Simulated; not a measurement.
# How long does r²SCAN take for CH2FLiS2?

CH2FLiS2 has 7 atoms, and is taken here as neutral and with spin multiplicity 1. A run at the r²SCAN-D4/def2-SVP level (83 basis functions) needed 1.8 s, on 2 threads of an Arm Neoverse V1. Every run below took under ten seconds.

Neighbour distances include: S–S 2.06 Å, C–S 1.78 Å, Li–S 2.43 Å, C–F 1.34 Å. Single points, computed with an electronic-structure code. Each run used 2 threads of an Arm Neoverse V1.

| Method | Basis | Energy (hartree) | Wall time | Notes |
| --- | --- | --- | --- | --- |
| r²SCAN-D4 | def2-SVP (83 functions) | −942.47935 | 1.8 s | no search from other starts |
| HF | STO-3G (35 functions) | −930.26927 | 0.14 s |  |

No ratio is drawn from the two times, since the runs differ in settings.

The r²SCAN-D4/def2-SVP run was launched with `dft run input.yaml --threads 2 --pin off --max-ram 4350MiB --events-out events.jsonl --progress --plain --runs-dir runs`.

Each time is the wall time of a single run on a shared host, where other jobs can slow it. The program was a development build of December 2026, and later builds may differ in speed. Unless noted, its times include a search for a lower state from other starts. The results hold for the settings shown, and need not be converged.
